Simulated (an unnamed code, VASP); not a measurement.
# The cost of calculations on PbSb2S4

The system is a crystal of composition PbSb2S4. A relaxation of cell and atoms at the r²SCAN+rVV10 level (7 atoms, 6×6×6 k mesh) finished in 87 s in the unnamed code, on 4 threads of an Arm Neoverse V2.

Starting cell: 7 atoms, space group I4/mmm, edges of 7.674 Å, angles of 138.4°, 138.4° and 60.3°, 28.20 Å³ per atom. Relaxation of cell and atoms, run with the unnamed code. Settings: plane waves to 500 eV with PAW; a 6×6×6 k mesh; no spin polarisation. r²SCAN+rVV10 took 87 s on 4 threads of an Arm Neoverse V2. Result: relaxed volume 28.93 Å³/atom, no gap.

The cell is the same as at the start above. Single point with forces and stress, run with VASP 6.6.1. Settings: plane waves to 500 eV with PAW (Pb_d, S, Sb); a 6×6×6 k mesh; no spin polarisation; PBEsol with 1 MPI rank on an AMD EPYC (Zen 5). Result: no gap, pressure 0.1 GPa, largest force 0.117 eV/Å.

The r²SCAN+rVV10 run was launched with `dft run input.yaml --threads 4 --pin off --max-ram 4608MiB --backend cpu --events-out ev --progress --plain --runs-dir out`.

Times are wall-clock times, each measured once on a shared host, where other jobs can slow it. The times of the unnamed code are those of a development build of December 2026. The results hold for the settings shown, and need not be converged.
